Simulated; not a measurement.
# Timings for C6H16Sn: LDA, CCSD(T) and more

C6H16Sn (SMILES C[CH2][SnH]([CH2]C)[CH2]C) has 23 atoms, and is taken here as neutral and with spin multiplicity 1. A run at the CCSD(T)/def2-TZVPP level (460 basis functions) needed 23 s, on one NVIDIA H100 GPU and 4 threads of an AMD EPYC 7R13 (Zen 3).

Neighbour distances: Sn–C 2.16 Å, C–C 1.52 Å, Sn–H 1.72 Å, C–H 1.09 Å. Single points, run with an electronic-structure code. Settings: core potential. Each one ran with one NVIDIA H100 GPU and 4 threads of an AMD EPYC 7R13 (Zen 3).

| Method | Basis | Energy (hartree) | Correlation energy (hartree) | HOMO–LUMO gap (eV) | Dipole (D) | Wall time | Notes |
| --- | --- | --- | --- | --- | --- | --- | --- |
| LDA | def2-TZVPP (460 functions) | −450.00844 | – | 5.83 | – | 3.1 s |  |
| revPBE-D4 | def2-TZVPP (460 functions) | −452.66578 | – | 5.99 | – | 2.7 s |  |
| B97M-V | def2-TZVPP (460 functions) | −452.65510 | – | 6.30 | – | 6.0 s |  |
| r²SCAN-D4 | def2-TZVPP (460 functions) | −452.57600 | – | 6.66 | 0.71 | 4.8 s | also forces |
| CAM-B3LYP-D4 | def2-TZVPP (460 functions) | −452.49806 | – | 9.92 | – | 4.4 s |  |
| HSE06-D4 | def2-TZVPP (460 functions) | −452.34822 | – | 7.11 | – | 5.0 s |  |
| PBE0-D4 | def2-TZVPP (460 functions) | −452.36690 | – | 7.87 | – | 4.3 s |  |
| PBE-QIDH | def2-TZVPP (460 functions) | −452.12967 | – | – | – | 4.7 s | 10 frozen orbitals |
| MP2 | def2-QZVPP (904 functions) | −451.64531 | −1.69220 | – | – | 6.0 s | 10 frozen orbitals |
| RPA@PBE | def2-TZVPP (460 functions) | −452.17932 | −2.31474 | – | – | 4.5 s | 10 frozen orbitals |
| CCSD(T) | def2-TZVPP (460 functions) | −451.47930 | −1.53927 | – | – | 23 s | 10 frozen orbitals |

No ratio to LDA/def2-TZVPP is drawn for the higher levels, because of different settings or a GPU on a shared host.

The CCSD(T)/def2-TZVPP run was launched with `dft run in.yaml --threads 4 --pin off --events-out ev --progress --plain --max-ram 66560MiB --backend cuda --devices 0, --max-vram 37GiB`.

Times are wall-clock times, each measured once on a shared host, where other jobs can slow it. Other jobs may have used the GPU too. The times of the program are those of a development build of December 2026. Unless noted, its times include a search for a lower state from other starts. The results hold for the settings shown, and need not be converged.
